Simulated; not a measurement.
# Timings for C4H8Si: r²SCAN and r²SCAN50

C4H8Si (SMILES C=CC=C[SiH3]) has 13 atoms, and is taken here as neutral and with spin multiplicity 3, which need not be its ground state. A run at the r²SCAN50/def2-SVP level (114 basis functions) finished in 14 s, on 4 threads of an Arm Neoverse V2. Every run below took under a minute.

Neighbour distances: Si–C 1.87 Å, C–C 1.33 to 1.45 Å, Si–H 1.46 to 1.47 Å, C–H 1.08 to 1.09 Å. Single point, run with an electronic-structure code. Settings: def2-SVP (114 functions); unrestricted; no search from other starts. r²SCAN-D4 took 3.6 s on 2 threads of an Intel Xeon Platinum 8488C (Sapphire Rapids). Result: energy −446.23762 hartree.

Another geometry was used too. Neighbour distances: Si–C 1.85 Å, C–C 1.33 to 1.44 Å, Si–H 1.45 to 1.54 Å, C–H 1.04 to 1.13 Å. The geometry need not be a minimum. Single point with forces, run with an electronic-structure code. Settings: def2-SVP (114 functions); restricted open-shell. r²SCAN50 took 14 s on 4 threads of an Arm Neoverse V2. Result: energy −446.19612 hartree, dipole 1.06 D.

The r²SCAN50 run was launched with `dft run in.yaml --threads 4 --pin off --events-out ev --progress --plain --max-ram 10444MiB`.

Times are wall-clock times, each measured once on a host shared with other jobs, which makes it rough. The program was a development build of December 2026, and later builds may differ in speed. Unless noted, its times include a search for a lower state from other starts. The results hold for the settings shown, and need not be converged.
